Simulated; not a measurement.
# C2H7NO2: results and run times by method

C2H7NO2 (SMILES COC(N)O) has 12 atoms, and is taken here as neutral and with spin multiplicity 1. A run at the CCSD(T)/def2-TZVPP level (253 basis functions) finished in 92 s, on 4 threads of an Intel Xeon Platinum 8488C (Sapphire Rapids).

Neighbour distances include: C–O 1.39 to 1.41 Å, C–N 1.42 Å, O–H 0.96 Å, N–H 1.01 Å. Single points, computed with an electronic-structure code. Hardware for each run: 4 threads of an Intel Xeon Platinum 8488C (Sapphire Rapids).

| Method | Basis | Energy (hartree) | Correlation energy (hartree) | HOMO–LUMO gap (eV) | Dipole (D) | Wall time | Notes |
| --- | --- | --- | --- | --- | --- | --- | --- |
| PBE-D4 | def2-TZVPP (253 functions) | −285.41188 | – | 6.49 | 1.03 | 1.6 s | also forces |
| r²SCAN-D4 | def2-TZVPP (253 functions) | −285.58591 | – | 7.61 | 1.06 | 2.5 s | also forces |
| B3LYP-D4 | def2-TZVPP (253 functions) | −285.75420 | – | 8.31 | 1.10 | 2.7 s | also forces |
| PBE0-D4 | def2-TZVPP (253 functions) | −285.42470 | – | 8.93 | – | 1.7 s |  |
| ωB97X-V | def2-TZVPP (253 functions) | −285.64797 | – | 13.32 | – | 5.5 s |  |
| B2PLYP | def2-TZVPP (253 functions) | −285.52254 | – | – | – | 3.5 s | 5 frozen orbitals |
| MP2 | def2-QZVPP (495 functions) | −285.22503 | −1.11359 | – | – | 16 s | 5 frozen orbitals |
| CCSD(T) | def2-TZVPP (253 functions) | −285.20572 | −1.10778 | – | – | 92 s | 5 frozen orbitals |

At the same numerical settings on the same kind of machine, r²SCAN-D4/def2-TZVPP took about 1.6 times as long as PBE-D4/def2-TZVPP, and B3LYP-D4/def2-TZVPP about 1.7 times. No ratio to PBE-D4/def2-TZVPP is drawn for the other higher levels, since the runs differ in settings.

The CCSD(T)/def2-TZVPP run was launched with `dft run in.yaml --threads 4 --pin off --events-out ev --progress --plain --max-ram 10444MiB`.

Times are wall-clock times, each measured once on a shared host, where other jobs can slow it. The times of the program are those of a development build of December 2026. Unless noted, its times include a search for a lower state from other starts. The results hold for the settings shown, and need not be converged.
